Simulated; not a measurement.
# Mg4S4 at 7 levels of theory: results, times and hardware

Mg4S4 has 8 atoms, and is taken here with a charge of −1 and with spin multiplicity 2. A run at the RPA@PBE/def2-SVPD level (192 basis functions) finished in 12 s, on 4 threads of an Arm Neoverse V2, building on an earlier run.

Neighbour distances: Mg–S 2.26 to 2.56 Å, Mg–Mg 3.08 to 3.15 Å. Single points, run with an electronic-structure code. Settings: unrestricted; no search from other starts; started from an earlier run. Hardware for each run: 4 threads of an Arm Neoverse V2.

| Method | Basis | Energy (hartree) | Correlation energy (hartree) | Wall time | Notes |
| --- | --- | --- | --- | --- | --- |
| PBE-D4 | def2-TZVPD (324 functions) | −2392.41909 | – | 13 s | also forces |
| r²SCAN-D4 | def2-TZVPD (324 functions) | −2393.38827 | – | 27 s |  |
| HF | def2-TZVPD (324 functions) | −2389.05631 | – | 15 s |  |
| BHLYP-D4 | def2-TZVPD (324 functions) | −2393.59490 | – | 23 s |  |
| PBE0-D4 | def2-TZVPD (324 functions) | −2392.62024 | – | 23 s |  |
| MP2 | def2-SVPD (192 functions) | −2388.94775 | −0.69277 | 6.0 s | 24 frozen orbitals |
| RPA@PBE | def2-SVPD (192 functions) | −2389.34572 | −1.16308 | 12 s | 24 frozen orbitals |

No ratio to PBE-D4/def2-TZVPD is drawn for the higher levels, since the runs differ in settings.

The RPA@PBE/def2-SVPD run was launched with `dft run in.yaml --threads 4 --pin off --events-out ev --progress --plain --max-ram 4787MiB`.

Each time is the wall time of a single run on a host shared with other jobs, which makes it rough. The program was a development build of December 2026, and later builds may differ in speed. The results hold for the settings shown, and need not be converged.
